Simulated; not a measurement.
# Sc2Te: results and run times by method

The system is a crystal of composition Sc2Te. A run at the r²SCAN level (9 atoms, 6×6×8 k mesh) took 2.4 min, on 1 thread of an Intel Xeon at 2.5 GHz (Skylake/Cascade Lake).

Cell: 9 atoms, space group P-62m, edges of 7.803, 7.803 and 3.917 Å, angles of 90°, 90° and 120°, 22.95 Å³ per atom. Single points with forces and stress, run with an electronic-structure code. Settings: a 6×6×8 k mesh; no spin polarisation. Hardware for each run: 1 thread of an Intel Xeon at 2.5 GHz (Skylake/Cascade Lake).
- PBE (plane waves to 420 eV with PAW; also bands on a path, DOS, Bader charges, populations and fields on a grid): 7.7 min; no gap, pressure 0.0 GPa, largest force 0.006 eV/Å
- r²SCAN (plane waves to 500 eV with PAW): 2.4 min; no gap, pressure −0.6 GPa, largest force 0.075 eV/Å

No ratio is drawn from the two times, since the runs differ in settings.

The r²SCAN run was launched with `dft run input.yaml --threads 1 --pin off --max-ram 2560MiB --backend cpu --events-out ev --progress --plain --runs-dir out`.

Each time is the wall time of a single run on a shared host, where other jobs can slow it. The program was a development build of December 2026, and later builds may differ in speed. Results belong to these settings; their convergence is not shown here.
